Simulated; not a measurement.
# How long does CCSD(T) take for C3H8N2?

C3H8N2 (SMILES NC1CC1N) has 13 atoms, and is taken here as neutral and with spin multiplicity 1. A run at the CCSD(T)/def2-TZVPP level (267 basis functions) needed 3.4 min, on 4 threads of an Arm Neoverse V1. Every run below took under five minutes.

Neighbour distances: C–N 1.43 Å, C–C 1.49 to 1.51 Å, N–H 1.01 Å, C–H 1.08 to 1.09 Å. Single points, computed with an electronic-structure code. Each one ran with 4 threads of an Arm Neoverse V1.

| Method | Basis | Energy (hartree) | Correlation energy (hartree) | HOMO–LUMO gap (eV) | Dipole (D) | Wall time | Notes |
| --- | --- | --- | --- | --- | --- | --- | --- |
| PBE-D4 | def2-TZVPP (267 functions) | −228.40101 | – | 5.34 | 1.52 | 2.9 s | also forces |
| r²SCAN-D4 | def2-TZVPP (267 functions) | −228.55223 | – | 6.41 | 1.55 | 5.0 s | also forces |
| PBE0-D4 | def2-TZVPP (267 functions) | −228.42498 | – | 7.54 | – | 2.9 s |  |
| ωB97M-V | def2-TZVPP (267 functions) | −228.58230 | – | 11.25 | 1.60 | 12 s | also forces |
| ωB97X-V | def2-TZVPP (267 functions) | −228.62060 | – | 11.82 | – | 8.0 s |  |
| B2PLYP | def2-TZVPP (267 functions) | −228.48529 | – | – | – | 6.5 s | 5 frozen orbitals |
| MP2 | def2-QZVPP (525 functions) | −228.20891 | −0.99588 | – | – | 30 s | 5 frozen orbitals |
| CCSD(T) | def2-TZVPP (267 functions) | −228.21215 | −1.01008 | – | – | 3.4 min | 5 frozen orbitals |

With matching settings and hardware, r²SCAN-D4/def2-TZVPP took about 1.7 times as long as PBE-D4/def2-TZVPP, and ωB97M-V/def2-TZVPP about 4.0 times. No ratio to PBE-D4/def2-TZVPP is drawn for the other higher levels, since the runs differ in settings.

The CCSD(T)/def2-TZVPP run was launched with `dft run in.yaml --threads 4 --pin off --events-out ev --progress --plain --max-ram 10444MiB`.

Each time is the wall time of a single run on a host shared with other jobs, which makes it rough. The program was a development build of December 2026, and later builds may differ in speed. Unless noted, its times include a search for a lower state from other starts. The results hold for the settings shown, and need not be converged.
